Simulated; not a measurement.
# TiH2Se2F2 at 5 levels of theory: results, times and hardware

TiH2Se2F2 (SMILES [F][Ti]([F])([SeH])[SeH]) has 7 atoms, and is taken here as neutral and with spin multiplicity 3, which need not be its ground state. A run at the CCSD(T)/def2-SVP level (133 basis functions) took 4.7 min, on 2 threads of an Arm Neoverse V1. Every run below took under five minutes.

Neighbour distances: Ti–Se 2.60 Å, Ti–F 1.76 Å, Se–H 1.47 Å. Single points, computed with an electronic-structure code. Settings: unrestricted. Each one ran with 2 threads of an Arm Neoverse V1.

| Method | Basis | Energy (hartree) | Correlation energy (hartree) | Wall time | Notes |
| --- | --- | --- | --- | --- | --- |
| MP2 | def2-TZVPP (250 functions) | −5849.85635 | −1.41052 | 91 s | 25 frozen orbitals |
| CCSD(T) | def2-SVP (133 functions) | −5848.62206 | −1.14395 | 4.7 min | 25 frozen orbitals |

No ratio is drawn from the two times, since the runs differ in settings.

Another geometry was used too. Neighbour distances: Ti–Se 2.41 Å, Ti–F 1.74 Å, Se–H 1.47 Å. Single point, computed with an electronic-structure code. Settings: def2-mTZVP (149 functions); unrestricted. RPA@HF (no frozen orbitals) took 40 s on 4 threads of an Arm Neoverse V2. Result: energy −5849.75625 hartree, correlation energy −1.39430 hartree.

Another geometry was used too. Neighbour distances: Ti–Se 2.39 to 2.40 Å, Ti–F 1.73 Å, Se–H 1.48 Å. Single point, computed with an electronic-structure code. Settings: def2-TZVPD (260 functions); unrestricted. PBE0 took 3.0 min on 2 threads of an Arm Neoverse V1. Result: energy −5852.73145 hartree.

Another geometry was used too. Neighbour distances: Ti–Se 2.47 Å, Ti–F 1.72 Å, Se–H 1.48 Å. Single point, computed with an electronic-structure code. Settings: def2-SVP (133 functions); unrestricted; no search from other starts. r²SCAN-D4 took 8.4 s on 2 threads of an Arm Neoverse V1. Result: energy −5852.65767 hartree.

The CCSD(T)/def2-SVP run was launched with `dft run input.yaml --threads 2 --pin off --max-ram 6090MiB --events-out events.jsonl --progress --plain --runs-dir runs`.

Times are wall-clock times, each measured once on a host shared with other jobs, which makes it rough. The times of the program are those of a development build of December 2026. Unless noted, its times include a search for a lower state from other starts. Results belong to these settings; their convergence is not shown here.
